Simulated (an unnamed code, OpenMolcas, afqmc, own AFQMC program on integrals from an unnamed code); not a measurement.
The cost of calculations on SiNH3

SiNH3 has 5 atoms, and is taken here as neutral and with spin multiplicity 1. A run at the CCSD(T)/def2-QZVPP level (217 basis functions) finished in 1.5 s in the unnamed code, on one NVIDIA H100 GPU and 1 thread of an AMD EPYC 7R13 (Zen 3).

Neighbour distances: Si–N 1.71 Å, Si–H 1.53 Å, N–H 1.01 Å. The geometry need not be a minimum. Single points, run with the unnamed code.

Method          Basis                       Energy (hartree)  Correlation energy (hartree)  HOMO–LUMO gap (eV)  Wall time  Hardware                                            Notes
LDA             cc-pVDZ (47 functions)      −344.38811        –                             –                   0.39 s     1 thread, Arm Neoverse V1
PBE             cc-pVDZ (47 functions)      −345.80400        –                             2.97                0.60 s     1 thread, Arm Neoverse V1
r²SCAN          cc-pVDZ (47 functions)      −345.96208        –                             –                   1.5 s      1 thread, Arm Neoverse V1
HF              cc-pVDZ (47 functions)      −345.10957        –                             –                   0.42 s     1 thread, Arm Neoverse V1                           unrestricted
B3LYP           cc-pVDZ (47 functions)      −346.04723        –                             –                   0.75 s     1 thread, Arm Neoverse V1
PBE0            cc-pVDZ (47 functions)      −345.83580        –                             4.91                0.72 s     1 thread, Arm Neoverse V1
ωB97M-V         cc-pVDZ (47 functions)      −345.98021        –                             9.07                2.8 s      1 thread, Arm Neoverse V1
B2PLYP          cc-pVDZ (47 functions)      −345.84069        –                             –                   1.0 s      1 thread, Arm Neoverse V1                           6 frozen orbitals
MP2             cc-pVDZ (47 functions)      −345.37060        −0.26104                      –                   0.48 s     1 thread, Arm Neoverse V1                           6 frozen orbitals; also forces
RPA@PBE         cc-pVDZ (47 functions)      −345.54128        −0.45063                      –                   1.0 s      1 thread, Arm Neoverse V1                           6 frozen orbitals
MRCISD+Q(2,2)   cc-pVDZ (47 functions)      −345.40472        –                             –                   0.90 s     1 thread, Arm Neoverse V1                           frozen core
SC-NEVPT2(2,2)  cc-pVDZ (47 functions)      −345.36918        –                             –                   0.60 s     1 thread, Arm Neoverse V1                           frozen core
CCSD(T)         cc-pVDZ (47 functions)      −345.40854        −0.29898                      –                   0.51 s     1 thread, Arm Neoverse V1                           6 frozen orbitals
CCSD(T)         def2-QZVPP (217 functions)  −345.54146        −0.38377                      –                   1.5 s      1 × NVIDIA H100 + 1 thread, AMD EPYC 7R13 (Zen 3)   6 frozen orbitals
BCCD(T)         cc-pVDZ (47 functions)      −345.40858        −0.29902                      –                   0.63 s     1 thread, Arm Neoverse V1                           6 frozen orbitals
CCSDT(Q)        cc-pVDZ (47 functions)      −345.41003        −0.30047                      –                   8.5 s      1 thread, Arm Neoverse V1                           6 frozen orbitals
CCSDTQ          cc-pVDZ (47 functions)      −345.40997        −0.30040                      –                   19 s       1 × NVIDIA H100 + 2 threads, AMD EPYC 7R13 (Zen 3)  6 frozen orbitals

At the same numerical settings on the same kind of machine, B2PLYP/cc-pVDZ took about 0.68 times as long as r²SCAN/cc-pVDZ, RPA@PBE/cc-pVDZ about 0.68 times and CCSDT(Q)/cc-pVDZ about 5.6 times. A ratio under one can come from fewer iterations or a quieter host. No ratio to r²SCAN/cc-pVDZ is drawn for some of the others, because of different hardware or settings or a very short run. CCSDTQ/cc-pVDZ lies 1.43 millihartree below CCSD(T)/cc-pVDZ.

Another geometry was used too. Neighbour distances: Si–N 1.72 Å, Si–H 1.54 Å, N–H 1.02 Å. Single point, run with afqmc (an in-house AFQMC program). Settings: def2-TZVP (86 functions); 12 correlated electrons; integrals made beforehand. AFQMC/CISD (phaseless, with the CISD trial state; statistical error 0.20 millihartree) result: energy −345.49860 hartree.

Another geometry was used too. Neighbour distances: Si–N 1.71 Å, Si–H 1.49 Å, N–H 1.01 Å. Single points, computed with OpenMolcas 26.06. Settings: STO-3G (17 functions). Each one ran with 1 thread of an Arm Neoverse V2.

Method   Energy (hartree)  Correlation energy (hartree)  HOMO–LUMO gap (eV)  Dipole (D)  Notes
PBE      −341.67284        –                             3.70                1.78
r²SCAN   −341.85634        –                             4.14                1.69
HF       −341.04332        –                             13.32               0.86
PBE0     −341.72829        –                             6.03                1.58
B2PLYP   −341.67559        –                             –                   –           6 frozen orbitals
MP2      −341.12494        −0.08163                      –                   –           6 frozen orbitals
CISD     −341.14541        −0.10209                      –                   –           6 frozen orbitals
CCSD(T)  −341.15354        −0.11022                      –                   –           6 frozen orbitals

MP2 gives 74 % of the correlation energy of CCSD(T).

Neighbour distances at the start: Si–N 1.72 Å, Si–H 1.49 Å, N–H 0.97 to 1.01 Å. Geometry optimisations, run with the unnamed code. Settings: def2-SVP (47 functions).

Method  Energy (hartree)  Dipole (D)  Wall time  Hardware
PBE-D4  −345.67449        2.40        6.5 s      2 threads, AMD EPYC 7R13 (Zen 3)
BHLYP   −345.85726        2.18        17 s       1 thread, Arm Neoverse N1
PBE0    −345.70239        2.33        27 s       1 × NVIDIA H100 + 1 thread, AMD EPYC 7R13 (Zen 3)

No ratio to PBE-D4 is drawn for BHLYP or PBE0, since the runs differ in hardware and settings.

The CCSD(T)/def2-QZVPP run was launched with:
    dft run in.yaml --threads 1 --pin off --events-out ev --progress --plain --max-ram 16896MiB --backend cuda --devices 0, --max-vram 18GiB

Times are wall-clock times, each measured once on a shared host, where other jobs can slow it. Other jobs may have used the GPU too. The unnamed code was a development build of December 2026, and later builds may differ in speed. Unless noted, its times include a search for a lower state from other starts. The results hold for the settings shown, and need not be converged.
